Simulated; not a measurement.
# AlPN: results and run times by method

AlPN has 3 atoms, and is taken here as neutral and with spin multiplicity 2. A run at the CCSDT(Q)/cc-pVTZ level (98 basis functions) needed 73 s, on one NVIDIA H100 GPU and 2 threads of an AMD EPYC 7R13 (Zen 3). Every run below took under five minutes.

Neighbour distances: Al–P 2.16 Å, Al–N 1.85 Å. Single points, computed with an electronic-structure code.

| Method | Basis | Energy (hartree) | Correlation energy (hartree) | Dipole (D) | Wall time | Hardware | Notes |
| --- | --- | --- | --- | --- | --- | --- | --- |
| PBE | cc-pVTZ (98 functions) | −638.05657 | – | – | 15 s | 1 × NVIDIA H100 + 2 threads, AMD EPYC 7R13 (Zen 3) | unrestricted |
| r²SCAN | cc-pVTZ (98 functions) | −638.33015 | – | 0.21 | 19 s | 1 × NVIDIA H100 + 2 threads, AMD EPYC 7R13 (Zen 3) | unrestricted; also forces |
| HF | cc-pVTZ (98 functions) | −637.04448 | – | – | 23 s | 1 thread, AMD EPYC 7R13 (Zen 3) | unrestricted |
| B3LYP | cc-pVTZ (98 functions) | −638.44625 | – | – | 14 s | 1 × NVIDIA H100 + 2 threads, AMD EPYC 7R13 (Zen 3) | unrestricted |
| PBE0 | cc-pVTZ (98 functions) | −638.10017 | – | 0.56 | 9.0 s | 1 × NVIDIA H100 + 2 threads, AMD EPYC 7R13 (Zen 3) | unrestricted; also forces |
| ωB97X-V | cc-pVTZ (98 functions) | −638.27638 | – | – | 14 s | 1 × NVIDIA H100 + 2 threads, AMD EPYC 7R13 (Zen 3) | unrestricted |
| B2PLYP | cc-pVTZ (98 functions) | −638.12652 | – | – | 13 s | 1 × NVIDIA H100 + 2 threads, AMD EPYC 7R13 (Zen 3) | 11 frozen orbitals; unrestricted |
| MP2 | cc-pVDZ (50 functions) | −637.17621 | −0.26358 | – | 4.8 s | 1 thread, Arm Neoverse V1 | 11 frozen orbitals; restricted open-shell; also forces |
| RPA@PBE | cc-pVTZ (98 functions) | −637.59347 | −0.62205 | – | 13 s | 1 × NVIDIA H100 + 2 threads, AMD EPYC 7R13 (Zen 3) | 11 frozen orbitals; unrestricted |
| CCSD(T) | def2-TZVPP (115 functions) | −637.39827 | −0.36036 | – | 39 s | 1 × NVIDIA H100 + 2 threads, AMD EPYC 7R13 (Zen 3) | 11 frozen orbitals; unrestricted |
| CCSDT(Q) | cc-pVTZ (98 functions) | −637.41182 | −0.36732 | – | 73 s | 1 × NVIDIA H100 + 2 threads, AMD EPYC 7R13 (Zen 3) | 11 frozen orbitals; unrestricted |

No ratio to PBE/cc-pVTZ is drawn for the higher levels, because of different hardware or settings or searches for a lower state. ⟨S²⟩ of the unrestricted determinant reaches 1.77, against 0.75 for a pure spin state. The T1 diagnostic reaches 0.055, so coupled cluster is less dependable here than usual. A busy host probably lengthened the run of CCSD(T)/def2-TZVPP.

Another geometry was used too. Neighbour distances: Al–P 2.20 Å, Al–N 1.82 Å. Single points, computed with an electronic-structure code. Each one ran with 1 thread of an Arm Neoverse V1.

| Method | Basis | Energy (hartree) | Wall time | Notes |
| --- | --- | --- | --- | --- |
| PBE | cc-pVDZ (50 functions) | −638.01915 | 11 s | unrestricted |
| SC-NEVPT2(9,6) | def2-SVP (50 functions) | −636.98319 | 12 s | frozen core; restricted open-shell |

No ratio is drawn from the two times, since the runs differ in settings. ⟨S²⟩ of the unrestricted determinant reaches 1.67, against 0.75 for a pure spin state.

The CCSDT(Q)/cc-pVTZ run was launched with `dft run in.yaml --threads 2 --pin off --events-out ev --progress --plain --max-ram 24576MiB --backend cuda --devices 0, --max-vram 18GiB`.

Times are wall-clock times, each measured once on a shared host, where other jobs can slow it. Other jobs may have used the GPU too. The program was a development build of December 2026, and later builds may differ in speed. Unless noted, its times include a search for a lower state from other starts. The results hold for the settings shown, and need not be converged.
